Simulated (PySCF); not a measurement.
# The cost of calculations on PmH6S3

PmH6S3 has 10 atoms, and is taken here with a charge of +3 and with spin multiplicity 1. A run at the PBE0 level (117 basis functions) finished in 7.3 s in PySCF, on 2 threads of an Arm Neoverse V1, building on an earlier run. Every run below took under a minute.

Neighbour distances: Pm–S 2.93 Å, S–H 1.37 Å. Single points with forces, run with PySCF 2.14.0. Settings: Pm lcecp-1-SVP with ECP50, S def2-SVP, H def2-SVP (117 functions); density fitting; 4 f electrons in the core, outside the multiplicity; started from an earlier run. Each run used 2 threads of an Arm Neoverse V1.

| Method | Energy (hartree) | HOMO–LUMO gap (eV) | Wall time |
| --- | --- | --- | --- |
| BP86 | −1230.98432 | 2.86 | 7.9 s |
| TPSS | −1230.88750 | 3.07 | 11 s |
| CAM-B3LYP | −1230.77672 | 7.04 | 10 s |
| PBE0 | −1230.36875 | 4.82 | 7.3 s |

No ratio to BP86 is drawn for TPSS, CAM-B3LYP or PBE0, because of a start from an earlier run.

The PBE0 run was launched with `OMP_NUM_THREADS=2 python run.py`.

Each time is the wall time of a single run on a shared host, where other jobs can slow it. The results hold for the settings shown, and need not be converged.
